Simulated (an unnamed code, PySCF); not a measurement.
# How long does CCSD(T) take for C2H5FO2Si?

C2H5FO2Si (SMILES CC(=O)O[SiH2]F) has 11 atoms, and is taken here as neutral and with spin multiplicity 1. A run at the CCSD(T)/def2-TZVPP level (267 basis functions) took 7.8 min in the unnamed code, on 4 threads of an Arm Neoverse N1. Every run below took under ten minutes.

Neighbour distances include: Si–F 1.59 Å, Si–O 1.69 Å, C–O 1.21 to 1.34 Å, C–C 1.49 Å. Single points, computed with the unnamed code. Hardware for each run: 4 threads of an Arm Neoverse N1.

| Method | Basis | Energy (hartree) | Correlation energy (hartree) | HOMO–LUMO gap (eV) | Dipole (D) | Wall time | Notes |
| --- | --- | --- | --- | --- | --- | --- | --- |
| BLYP-D4 | def2-TZVPP (267 functions) | −619.23194 | – | 5.44 | – | 3.6 s |  |
| revPBE-D4 | def2-TZVPP (267 functions) | −619.13474 | – | 5.45 | – | 3.6 s |  |
| B97M-V | def2-TZVPP (267 functions) | −619.12987 | – | 6.30 | – | 17 s |  |
| r²SCAN-D4 | def2-TZVPP (267 functions) | −619.10055 | – | 6.04 | 1.90 | 9.0 s | also forces |
| CAM-B3LYP-D4 | def2-TZVPP (267 functions) | −619.18871 | – | 10.97 | – | 6.5 s |  |
| HSE06-D4 | def2-TZVPP (267 functions) | −618.79313 | – | 7.46 | – | 6.0 s |  |
| PBE0-D4 | def2-TZVPP (267 functions) | −618.81535 | – | 8.26 | – | 5.5 s |  |
| B2PLYP | def2-TZVPP (267 functions) | −618.94823 | – | – | – | 10 s | 10 frozen orbitals |
| MP2 | def2-QZVPP (505 functions) | −618.31051 | −1.24872 | – | – | 43 s | 10 frozen orbitals |
| RPA@PBE | def2-TZVPP (267 functions) | −618.77863 | −1.82183 | – | – | 10 s | 10 frozen orbitals |
| CCSD(T) | def2-TZVPP (267 functions) | −618.26433 | −1.22751 | – | – | 7.8 min | 10 frozen orbitals |

On like hardware and at like settings, B2PLYP/def2-TZVPP took about 2.8 times as long as BLYP-D4/def2-TZVPP, RPA@PBE/def2-TZVPP about 2.8 times and CCSD(T)/def2-TZVPP about 130 times. No ratio to BLYP-D4/def2-TZVPP is drawn for r²SCAN-D4/def2-TZVPP or MP2/def2-QZVPP, since the runs differ in settings.

Another geometry was used too. Neighbour distances include: Si–F 1.60 Å, Si–O 1.65 Å, C–O 1.20 to 1.33 Å, C–C 1.50 Å. NMR calculations, computed with PySCF 2.14.0 (with in-house routines). Settings: pcSseg-1 (134 functions); density fitting. Each one ran with 1 thread of an Arm Neoverse V1.

| Method | Mean C shielding (ppm) | Mean H shielding (ppm) | HOMO–LUMO gap (eV) | Notes |
| --- | --- | --- | --- | --- |
| BP86 | 84.2 | 28.22 | 5.46 |  |
| PBE0 | 87.0 | 28.31 | 8.30 | also field gradients |

The CCSD(T)/def2-TZVPP run was launched with `dft run in.yaml --threads 4 --pin off --events-out ev --progress --plain --max-ram 10444MiB`.

Times are wall-clock times, each measured once on a host shared with other jobs, which makes it rough. The times of the unnamed code are those of a development build of December 2026. Unless noted, its times include a search for a lower state from other starts. Results belong to these settings; their convergence is not shown here.
